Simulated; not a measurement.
Cr2B: results and run times by method

The system is a crystal of composition Cr2B. A relaxation of cell and atoms at the r²SCAN level (6 atoms, 6×6×6 k mesh) finished in 21 s, on 1 thread of an Intel Xeon Platinum 8559C (Emerald Rapids). Every run below took under a minute.

Starting cell: 6 atoms, space group I4/mcm, edges of 4.254 Å, angles of 104.9°, 104.9° and 119°, 9.67 Å³ per atom. Relaxations of cell and atoms, computed with an electronic-structure code. Settings: no spin polarisation.

Method  Basis        k mesh    Relaxed volume (Å³/atom)  Gap (eV)  Wall time  Hardware
PBE     PAW, 420 eV  10×10×10  9.39                      none      42 s       2 threads, Arm Neoverse V1
r²SCAN  PAW, 500 eV  6×6×6     9.23                      none      21 s       1 thread, Intel Xeon Platinum 8559C (Emerald Rapids)

No ratio is drawn from the two times, since the runs differ in hardware and settings.

The r²SCAN run was launched with:
    dft run input.yaml --threads 1 --pin off --max-ram 2560MiB --backend cpu --events-out ev --progress --plain --runs-dir out

Each time is the wall time of a single run on a host shared with other jobs, which makes it rough. The program was a development build of December 2026, and later builds may differ in speed. The results hold for the settings shown, and need not be converged.
